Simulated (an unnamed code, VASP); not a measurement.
# How long does HSE06 take for In5Ga7As12?

The system is an interface cell of composition In5Ga7As12. A run at the HSE06 level (24 atoms, 4×4×1 k mesh) needed 54 s in the unnamed code, on one NVIDIA H100 GPU and 4 threads of an AMD EPYC 7R13 (Zen 3).

Cell: 24 atoms, edges of 4.002, 4.002 and 36.146 Å, angles of 90°. Single points with forces, populations and analysis of states, computed with the unnamed code. Settings: a 4×4×1 k mesh; no spin polarisation. Hardware for each run: one NVIDIA H100 GPU and 4 threads of an AMD EPYC 7R13 (Zen 3).

| Method | Basis | Gap (eV) | Largest force (eV/Å) | Wall time | Notes |
| --- | --- | --- | --- | --- | --- |
| r²SCAN | PAW, 500 eV | 0.46 | 0.065 | 6.4 s | also fields on a grid |
| HSE06 | PAW, 420 eV | 0.81 | 0.027 | 54 s |  |

No ratio is drawn from the two times, since the runs differ in settings.

The cell is the same as above. Single point with forces, stress and fields on a grid, run with VASP 6.6.1. Settings: plane waves to 400 eV with PAW (As, Ga_d, In_d); a 6×6×1 k mesh; no spin polarisation. PBEsol result: no gap, largest force 0.006 eV/Å.

The HSE06 run was launched with `dft run in.yaml --threads 4 --pin off --max-ram 42750MiB --runs-dir r --events-out ev --progress --plain --backend cuda --devices 0, --max-vram 37GiB`.

Each time is the wall time of a single run on a shared host, where other jobs can slow it. Other jobs may have used the GPU too. The unnamed code was a development build of December 2026, and later builds may differ in speed. Gaps lie between the cell's highest filled and lowest empty level on the k mesh. The results hold for the settings shown, and need not be converged.
